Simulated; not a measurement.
What LDA and CCSD(T) cost for C4H12N2O2W

C4H12N2O2W (SMILES C[N]=[W](=[N]C)([O]C)[O]C) has 21 atoms, and is taken here as neutral and with spin multiplicity 1. A run at the CCSD(T)/def2-TZVPP level (472 basis functions) needed 78 s, on one NVIDIA H100 GPU and 4 threads of an AMD EPYC 7R13 (Zen 3).

Neighbour distances include: W–O 1.89 Å, W–N 1.75 Å, C–O 1.40 Å, C–N 1.42 Å. Single points, computed with an electronic-structure code. Settings: core potential. Hardware for each run: one NVIDIA H100 GPU and 4 threads of an AMD EPYC 7R13 (Zen 3).

Method     Basis                       Energy (hartree)  Correlation energy (hartree)  HOMO–LUMO gap (eV)  Dipole (D)  Wall time  Notes
LDA        def2-TZVPP (472 functions)  −483.43895        –                             4.23                –           4.6 s
revPBE-D4  def2-TZVPP (472 functions)  −486.99389        –                             4.30                –           5.5 s
B97M-V     def2-TZVPP (472 functions)  −486.92937        –                             4.74                –           11 s
r²SCAN-D4  def2-TZVPP (472 functions)  −486.80685        –                             4.66                0.95        8.0 s      also forces
HSE06-D4   def2-TZVPP (472 functions)  −486.48282        –                             5.58                –           8.6 s
LC-ωPBE    def2-TZVPP (472 functions)  −486.73255        –                             11.12               –           5.5 s
PBE0-D4    def2-TZVPP (472 functions)  −486.50585        –                             6.35                –           9.5 s
B2PLYP     def2-TZVPP (472 functions)  −486.55085        –                             –                   –           8.5 s      8 frozen orbitals
MP2        def2-QZVPP (897 functions)  −486.01770        −2.28083                      –                   –           13 s       8 frozen orbitals
RPA@PBE    def2-TZVPP (472 functions)  −486.80669        −3.21742                      –                   –           6.5 s      8 frozen orbitals
CCSD(T)    def2-TZVPP (472 functions)  −485.92146        −2.20526                      –                   –           78 s       8 frozen orbitals

No ratio to LDA/def2-TZVPP is drawn for the higher levels, because of different settings or a GPU on a shared host.

The CCSD(T)/def2-TZVPP run was launched with:
    dft run in.yaml --threads 4 --pin off --events-out ev --progress --plain --max-ram 46080MiB --backend cuda --devices 0, --max-vram 37GiB

Each time is the wall time of a single run on a host shared with other jobs, which makes it rough. Other jobs may have used the GPU too. The times of the program are those of a development build of December 2026. Unless noted, its times include a search for a lower state from other starts. The results hold for the settings shown, and need not be converged.
